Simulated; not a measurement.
# What PBE and CCSD(T) cost for Ca2O

Ca2O has 3 atoms, and is taken here with a charge of −1 and with spin multiplicity 2. A run at the CCSD(T)/def2-TZVPD level (112 basis functions) finished in 8.0 s, on 4 threads of an Arm Neoverse V2, building on an earlier run. Every run below took under ten seconds.

Neighbour distances: Ca–Ca 3.34 Å, Ca–O 1.97 to 1.98 Å. Single points, run with an electronic-structure code. Settings: def2-TZVPD (112 functions); unrestricted. Hardware for each run: 4 threads of an Arm Neoverse V2.

| Method | Energy (hartree) | Correlation energy (hartree) | Wall time | Notes |
| --- | --- | --- | --- | --- |
| PBE-D4 | −1430.00609 | – | 1.4 s | no search from other starts; started from an earlier run |
| r²SCAN-D4 | −1430.40785 | – | 3.2 s | no search from other starts; started from an earlier run |
| PBE0-D4 | −1430.08131 | – | 2.5 s |  |
| CCSD(T) | −1429.19429 | −0.71596 | 8.0 s | 11 frozen orbitals; no search from other starts; started from an earlier run |

No ratio to PBE-D4 is drawn for r²SCAN-D4, PBE0-D4 or CCSD(T), because of different settings or a start from an earlier run. The highest filled level lies above zero in at least one run, where the extra charge is then held only by the finite basis. ⟨S²⟩ of the unrestricted determinant reaches 1.38, against 0.75 for a pure spin state. The T1 diagnostic reaches 0.053, so coupled cluster is less dependable here than usual.

The CCSD(T) run was launched with `dft run in.yaml --threads 4 --pin off --events-out ev --progress --plain --max-ram 3916MiB`.

Times are wall-clock times, each measured once on a host shared with other jobs, which makes it rough. The times of the program are those of a development build of December 2026. Unless noted, its times include a search for a lower state from other starts. Results belong to these settings; their convergence is not shown here.
